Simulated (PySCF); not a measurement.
# Timings for C5H9O: ωB97X and PBE0

C5H9O (SMILES CC([O-])C1CC1) has 15 atoms, and is taken here with a charge of −1 and with spin multiplicity 1. A TDDFT calculation at the PBE0/def2-SVPD level (195 basis functions) finished in 26 s in PySCF, on 1 thread of an Arm Neoverse V1.

Neighbour distances: C–O 1.30 Å, C–C 1.49 to 1.58 Å, C–H 1.08 to 1.16 Å. TDDFT calculation with polarisability and fields on a grid, computed with PySCF 2.14.0 (with in-house routines). Settings: def2-SVPD (195 functions); density fitting. PBE0 (6 singlets and 2 triplets) took 26 s on 1 thread of an Arm Neoverse V1. Result: lowest singlet excitation 3.61 eV, HOMO–LUMO gap 4.36 eV.

Another geometry was used too. Neighbour distances: C–O 1.32 Å, C–C 1.49 to 1.55 Å, C–H 1.10 to 1.15 Å. Single point, computed with PySCF 2.14.0 (with in-house routines). Settings: ma-def2-TZVP (264 functions); density fitting. ωB97X-D3(BJ) took 22 s on 1 thread of an Arm Neoverse V1. Result: energy −271.36060 hartree, HOMO–LUMO gap 6.30 eV.

Times are wall-clock times, each measured once on a host shared with other jobs, which makes it rough. The results hold for the settings shown, and need not be converged.
